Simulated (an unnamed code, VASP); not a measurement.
# How long does HSE06 take for Yb?

The system is a periodic cell of composition Yb. A run at the HSE06 level (1 atom, 1×1×1 k mesh) needed 28 s in the unnamed code, on 4 threads of an Arm Neoverse V2.

Cell: 1 atom, edges of 14.000, 14.400 and 14.800 Å, angles of 90°. Single points, run with the unnamed code. Settings: a 1×1×1 k mesh; spin-polarised; symmetry off.

| Method | Basis | Gap (eV) | Wall time | Hardware | Notes |
| --- | --- | --- | --- | --- | --- |
| PBE | PAW (another set), 420 eV | 1.95 | 9.7 s | 4 threads, AMD EPYC 9R45 (Zen 5) |  |
| r²SCAN | PAW (another set), 500 eV | 2.06 | 18 min | 4 threads, Arm Neoverse V1 |  |
| HSE06 | PAW (another set), 420 eV | 3.06 | 28 s | 4 threads, Arm Neoverse V2 | also fields on a grid |
| PBE0 | PAW (another set), 420 eV | 3.73 | 27 s | 4 threads, Arm Neoverse V2 | also fields on a grid |
| r²SCANh | PAW (another set), 500 eV | 3.30 | 3.3 min | 4 threads, Arm Neoverse V1 |  |

No ratio to PBE is drawn for the higher levels, since the runs differ in hardware and settings.

The cell is the same as above. Single points with populations, computed with VASP 6.6.1. Settings: a 1×1×1 k mesh; spin-polarised; symmetry off.

| Method | Basis | Gap (eV) | Hardware |
| --- | --- | --- | --- |
| PBE | PAW (Yb), 520 eV | 1.79 | 1 MPI rank, Intel Xeon |
| r²SCAN | PAW (Yb), 800 eV | 1.83 | 1 MPI rank, AMD EPYC (Zen 5) |
| r²SCAN0 | PAW (Yb), 800 eV | 3.90 | 1 MPI rank, AMD EPYC (Zen 5) |

The HSE06 run was launched with `dft run input.yaml --threads 4 --pin off --max-ram 10240MiB --backend cpu --events-out ev --progress --plain --runs-dir out`.

Each time is the wall time of a single run on a host shared with other jobs, which makes it rough. The times of the unnamed code are those of a development build of December 2026. With spin, its times can include a search for a lower state. Gaps lie between the cell's highest filled and lowest empty level on the k mesh. Some runs may not have reached the lowest state. The results hold for the settings shown, and need not be converged.
